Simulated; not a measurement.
# The cost of calculations on CHO3

CHO3 has 5 atoms, and is taken here with a charge of −1 and with spin multiplicity 3, which need not be its ground state. A run at the CCSD(T)/def2-QZVPPD level (294 basis functions) needed 3.9 min, on one NVIDIA H100 GPU and 1 thread of an AMD EPYC 7R13 (Zen 3). Every run below took under five minutes.

Neighbour distances: C–O 1.23 to 1.42 Å, O–H 0.96 Å. The geometry need not be a minimum. Single points, run with an electronic-structure code. Settings: unrestricted.

| Method | Basis | Energy (hartree) | Correlation energy (hartree) | Wall time | Hardware | Notes |
| --- | --- | --- | --- | --- | --- | --- |
| PBE | def2-TZVPD (166 functions) | −264.15254 | – | 16 s | 1 thread, AMD EPYC 7R13 (Zen 3) |  |
| r²SCAN | def2-TZVPD (166 functions) | −264.28634 | – | 36 s | 1 thread, AMD EPYC 7R13 (Zen 3) |  |
| B3LYP | def2-TZVPD (166 functions) | −264.40987 | – | 20 s | 1 thread, AMD EPYC 7R13 (Zen 3) |  |
| PBE0 | def2-TZVPD (166 functions) | −264.12497 | – | 26 s | 1 thread, AMD EPYC 7R13 (Zen 3) |  |
| ωB97M-V | def2-TZVPD (166 functions) | −264.32210 | – | 84 s | 1 thread, AMD EPYC 7R13 (Zen 3) |  |
| B2PLYP | def2-TZVPD (166 functions) | −264.22600 | – | 32 s | 1 thread, AMD EPYC 7R13 (Zen 3) | 4 frozen orbitals |
| CCSD(T) | def2-TZVPPD (174 functions) | −263.93680 | −0.87201 | 52 s | 1 × NVIDIA H100 + 1 thread, AMD EPYC 7R13 (Zen 3) | 4 frozen orbitals |
| CCSD(T) | def2-QZVPPD (294 functions) | −264.01044 | −0.92791 | 3.9 min | 1 × NVIDIA H100 + 1 thread, AMD EPYC 7R13 (Zen 3) | 4 frozen orbitals |

No ratio to PBE/def2-TZVPD is drawn for the higher levels, because of different hardware or settings or searches for a lower state. The highest filled level lies above zero in at least one run, where the extra charge is then held only by the finite basis.

The CCSD(T)/def2-QZVPPD run was launched with `dft run in.yaml --threads 1 --pin off --events-out ev --progress --plain --max-ram 16896MiB --backend cuda --devices 0, --max-vram 18GiB`.

Times are wall-clock times, each measured once on a host shared with other jobs, which makes it rough. Other jobs may have used the GPU too. The times of the program are those of a development build of December 2026. Unless noted, its times include a search for a lower state from other starts. The results hold for the settings shown, and need not be converged.
